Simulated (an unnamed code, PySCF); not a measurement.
The cost of calculations on C4H6GeOSe

C4H6GeOSe (SMILES [GeH3][O]c1cc[se]c1) has 13 atoms, and is taken here as neutral and with spin multiplicity 1. A run at the CCSD(T)/def2-SVP level (164 basis functions) took 63 s in the unnamed code, on 4 threads of an Arm Neoverse V2.

Neighbour distances include: C–Se 1.87 Å, Ge–O 1.81 Å, C–O 1.36 Å, C–C 1.37 to 1.44 Å. Single points, run with the unnamed code. Hardware for each run: 4 threads of an Arm Neoverse V2.

Method   Basis                       Energy (hartree)  Correlation energy (hartree)  Wall time  Notes
MP2      def2-TZVPP (335 functions)  −4706.50188       −1.40242                      11 s       23 frozen orbitals
CCSD(T)  def2-SVP (164 functions)    −4705.52101       −1.24918                      63 s       23 frozen orbitals

No ratio is drawn from the two times, since the runs differ in settings.

Another geometry was used too. Neighbour distances include: Ge–O 1.76 Å, C–Se 1.85 Å, C–O 1.35 Å, C–C 1.35 to 1.43 Å. TDDFT calculation with polarisability and fields on a grid, computed with PySCF 2.14.0 (with in-house routines). Settings: def2-SVPD (230 functions); density fitting; PBE0 (6 singlets and 2 triplets) on 1 thread of an Arm Neoverse V1. Result: lowest singlet excitation 4.76 eV, HOMO–LUMO gap 5.77 eV.

Another geometry was used too. Neighbour distances include: C–Se 1.85 Å, Ge–O 1.76 Å, C–O 1.35 Å, C–C 1.35 to 1.42 Å. Single point, computed with the unnamed code. Settings: def2-SVP (164 functions); no search from other starts. r²SCAN-D4 took 2.2 s on 4 threads of an Arm Neoverse V2. Result: energy −4708.93145 hartree.

The CCSD(T)/def2-SVP run was launched with:
    dft run input.yaml --threads 4 --pin off --max-ram 7830MiB --events-out events.jsonl --progress --plain --runs-dir runs

Each time is the wall time of a single run on a shared host, where other jobs can slow it. The times of the unnamed code are those of a development build of December 2026. Unless noted, its times include a search for a lower state from other starts. The results hold for the settings shown, and need not be converged.
